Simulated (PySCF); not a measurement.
C5H9N: results and run times by method

C5H9N (SMILES CC(C)C1C=N1) has 15 atoms, and is taken here as neutral and with spin multiplicity 1. An NMR calculation at the PBE0/pcSseg-1 level (147 basis functions) finished in 10 s in PySCF, on 1 thread of an AMD EPYC 9R45 (Zen 5). Every run below took under a minute.

Neighbour distances: C–N 1.25 to 1.50 Å, C–C 1.45 to 1.53 Å, C–H 1.06 to 1.10 Å. NMR calculations, run with PySCF 2.14.0 (with in-house routines). Settings: pcSseg-1 (147 functions); density fitting.

Method  Mean C shielding (ppm)  Mean H shielding (ppm)  HOMO–LUMO gap (eV)  Wall time  Hardware
B97-D   122.3                   29.74                   4.55                21 s       1 thread, Arm Neoverse V1
PBE0    126.7                   29.59                   7.00                10 s       1 thread, AMD EPYC 9R45 (Zen 5)

No ratio is drawn from the two times, since the runs differ in hardware.

Times are wall-clock times, each measured once on a shared host, where other jobs can slow it. Results belong to these settings; their convergence is not shown here.
